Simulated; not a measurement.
# Timings for C2H5BN: r²SCAN, CCSD(T) and more

C2H5BN (SMILES [BH3-]CC#N) has 9 atoms, and is taken here with a charge of −1 and with spin multiplicity 1. A run at the CCSD(T)/def2-SVPD level (120 basis functions) needed 8.4 s, on 2 threads of an Intel Xeon Platinum 8259CL (Cascade Lake).

Neighbour distances include: C–N 1.16 Å, C–C 1.45 Å, B–C 1.68 Å, C–H 1.10 Å. Single points, computed with an electronic-structure code. Hardware for each run: 2 threads of an Intel Xeon Platinum 8259CL (Cascade Lake).

| Method | Basis | Energy (hartree) | Correlation energy (hartree) | HOMO–LUMO gap (eV) | Wall time | Notes |
| --- | --- | --- | --- | --- | --- | --- |
| PBE0 | def2-TZVPD (193 functions) | −158.70722 | – | 6.51 | 3.9 s | also forces |
| MP2 | def2-TZVPPD (233 functions) | −158.50504 | −0.66048 | – | 5.1 s | 4 frozen orbitals |
| CCSD(T) | def2-SVPD (120 functions) | −158.29620 | −0.62589 | – | 8.4 s | 4 frozen orbitals |

No ratio to PBE0/def2-TZVPD is drawn for MP2/def2-TZVPPD or CCSD(T)/def2-SVPD, since the runs differ in settings.

Another geometry was used too. Neighbour distances include: C–N 1.16 Å, C–C 1.41 Å, B–C 1.69 Å, C–H 1.09 Å. Single point, computed with an electronic-structure code. Settings: def2-SVPD (120 functions); no search from other starts. r²SCAN-D4 took 6.0 s on 2 threads of an Intel Xeon Platinum 8259CL (Cascade Lake). Result: energy −158.63395 hartree.

The CCSD(T)/def2-SVPD run was launched with `dft run input.yaml --threads 2 --pin off --max-ram 4350MiB --events-out events.jsonl --progress --plain --runs-dir runs`.

Times are wall-clock times, each measured once on a host shared with other jobs, which makes it rough. The times of the program are those of a development build of December 2026. Unless noted, its times include a search for a lower state from other starts. Results belong to these settings; their convergence is not shown here.
